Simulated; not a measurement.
# What PBE and HSE06 cost for CuS2

The system is a crystal of composition CuS2. A run at the HSE06 level (3 atoms, 6×6×4 k mesh) needed 41 s, on 4 threads of an Intel Xeon 6975P-C (Granite Rapids).

Cell: 3 atoms, space group C2, edges of 3.714, 3.714 and 4.977 Å, angles of 104.4°, 104.4° and 106.3°, 19.99 Å³ per atom. Single points with forces, run with an electronic-structure code. Settings: plane waves to 600 eV with PAW; no spin polarisation.

| Method | k mesh | Gap (eV) | Pressure (GPa) | Largest force (eV/Å) | Wall time | Hardware | Notes |
| --- | --- | --- | --- | --- | --- | --- | --- |
| PBE | 12×12×9 | none | 0.9 | 0.262 | 28 s | 2 threads, Arm Neoverse V2 | also stress |
| HSE06 | 6×6×4 | none | – | 0.481 | 41 s | 4 threads, Intel Xeon 6975P-C (Granite Rapids) |  |

No ratio is drawn from the two times, since the runs differ in hardware and settings.

The HSE06 run was launched with `dft run input.yaml --threads 4 --pin off --max-ram 14336MiB --backend cpu --events-out ev --progress --plain --runs-dir out`.

Times are wall-clock times, each measured once on a shared host, where other jobs can slow it. The program was a development build of December 2026, and later builds may differ in speed. The results hold for the settings shown, and need not be converged.
